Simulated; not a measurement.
# Timings for ZnHBrCl2: PBE and PBE0

ZnHBrCl2 has 5 atoms, and is taken here as neutral and with spin multiplicity 1. A geometry optimisation at the PBE0/def2-SVP level (104 basis functions) needed 13 s, on 2 threads of an Intel Xeon 6975P-C (Granite Rapids).

Neighbour distances at the start: Zn–Br 2.38 Å, Zn–Cl 2.10 Å, Cl–H 1.34 Å. No bond of normal length joins ZnBrCl and HCl, which come within 2.75 Å. Geometry optimisation, computed with an electronic-structure code. Settings: def2-SVP (104 functions). PBE0 took 13 s on 2 threads of an Intel Xeon 6975P-C (Granite Rapids). Result: energy −5272.96904 hartree, dipole 2.69 D.

Neighbour distances at the start: Zn–Br 2.38 Å, Zn–Cl 2.11 Å, Cl–H 1.34 Å. No bond of normal length joins ZnBrCl and HCl, which come within 2.75 Å. Geometry optimisation, run with an electronic-structure code. Settings: def2-SVP (104 functions). PBE took 6.8 s on 2 threads of an AMD EPYC 9R45 (Zen 5). Result: energy −5272.76922 hartree, dipole 2.15 D.

The PBE0 run was launched with `dft run input.yaml --threads 2 --pin off --max-ram 3072MiB --backend cpu --events-out ev --progress --plain --runs-dir out`.

Each time is the wall time of a single run on a host shared with other jobs, which makes it rough. The times of the program are those of a development build of December 2026. Unless noted, its times include a search for a lower state from other starts. The results hold for the settings shown, and need not be converged.
